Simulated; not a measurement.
# Timings for C4H5AlF3N: HF and r²SCAN

C4H5AlF3N has 14 atoms, and is taken here as neutral and with spin multiplicity 1. A run at the r²SCAN-D4/def2-SVP level (155 basis functions) took 6.9 s, on 2 threads of an Intel Xeon at 2.5 GHz (Skylake/Cascade Lake). Every run below took under ten seconds.

Neighbour distances include: Al–F 2.00 Å, Al–C 2.00 to 2.44 Å, C–F 1.32 to 1.44 Å, C–N 1.15 Å. Single points, computed with an electronic-structure code. Hardware for each run: 2 threads of an Intel Xeon at 2.5 GHz (Skylake/Cascade Lake).

| Method | Basis | Energy (hartree) | HOMO–LUMO gap (eV) | Wall time | Notes |
| --- | --- | --- | --- | --- | --- |
| r²SCAN-D4 | def2-SVP (155 functions) | −751.40904 | 6.41 | 6.9 s | no search from other starts |
| HF | STO-3G (54 functions) | −739.44299 | – | 1.2 s |  |

No ratio is drawn from the two times, since the runs differ in settings.

The r²SCAN-D4/def2-SVP run was launched with `dft run input.yaml --threads 2 --pin off --max-ram 5220MiB --events-out events.jsonl --progress --plain --runs-dir runs`.

Each time is the wall time of a single run on a shared host, where other jobs can slow it. The program was a development build of December 2026, and later builds may differ in speed. Unless noted, its times include a search for a lower state from other starts. Results belong to these settings; their convergence is not shown here.
